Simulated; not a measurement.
# GaAs at 3 levels of theory: results, times and hardware

The system is a crystal of composition GaAs. A relaxation of cell and atoms at the r²SCAN level (16 atoms, 6×6×6 k mesh) finished in 49 s, on 8 threads of an Intel Xeon 6975P-C (Granite Rapids). Every run below took under a minute.

Starting cell: 16 atoms, space group Pa-3, edges of 7.053 Å, angles of 90°, 21.93 Å³ per atom. Relaxations of cell and atoms, run with an electronic-structure code. Settings: a 6×6×6 k mesh; no spin polarisation.

| Method | Basis | Relaxed volume (Å³/atom) | Gap (eV) | Wall time | Hardware | Notes |
| --- | --- | --- | --- | --- | --- | --- |
| LDA | PAW (an earlier set), 420 eV | 20.18 | none | 57 s | 8 threads, Intel Xeon at 2.6 GHz (Ice Lake) | also fields on a grid |
| PBE | PAW (an earlier set), 420 eV | 21.88 | none | 33 s | 8 threads, Intel Xeon at 2.6 GHz (Ice Lake) | also fields on a grid |
| r²SCAN | PAW (an earlier set), 500 eV | 21.07 | none | 49 s | 8 threads, Intel Xeon 6975P-C (Granite Rapids) |  |

No ratio to PBE is drawn for r²SCAN, since the runs differ in hardware and settings.

The r²SCAN run was launched with `dft run input.yaml --threads 8 --pin off --max-ram 22528MiB --backend cpu --events-out ev --progress --plain --runs-dir out`.

Each time is the wall time of a single run on a host shared with other jobs, which makes it rough. The times of the program are those of a development build of December 2026. The results hold for the settings shown, and need not be converged.
